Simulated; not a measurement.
# The cost of calculations on Zn2F3

Zn2F3 has 5 atoms, and is taken here with a charge of +1 and with spin multiplicity 3, which need not be its ground state. A run at the PBE0-D4/def2-TZVP level (189 basis functions) took 17 s, on 4 threads of an Arm Neoverse V1. Every run below took under a minute.

Neighbour distances: Zn–Zn 2.93 Å, Zn–F 1.75 to 1.97 Å. Single points, run with an electronic-structure code. Settings: def2-TZVP (189 functions); unrestricted; no search from other starts. Hardware for each run: 4 threads of an Arm Neoverse V1.
- PBE-D4 (started from an earlier run): 4.0 s; energy −3857.31551 hartree
- r²SCAN-D4 (started from an earlier run): 11 s; energy −3857.97873 hartree
- PBE0-D4: 17 s; energy −3857.32234 hartree

No ratio to PBE-D4 is drawn for r²SCAN-D4 or PBE0-D4, because of different settings or a start from an earlier run.

The PBE0-D4 run was launched with `dft run in.yaml --threads 4 --pin off --events-out ev --progress --plain --max-ram 4787MiB`.

Each time is the wall time of a single run on a host shared with other jobs, which makes it rough. The times of the program are those of a development build of December 2026. Results belong to these settings; their convergence is not shown here.
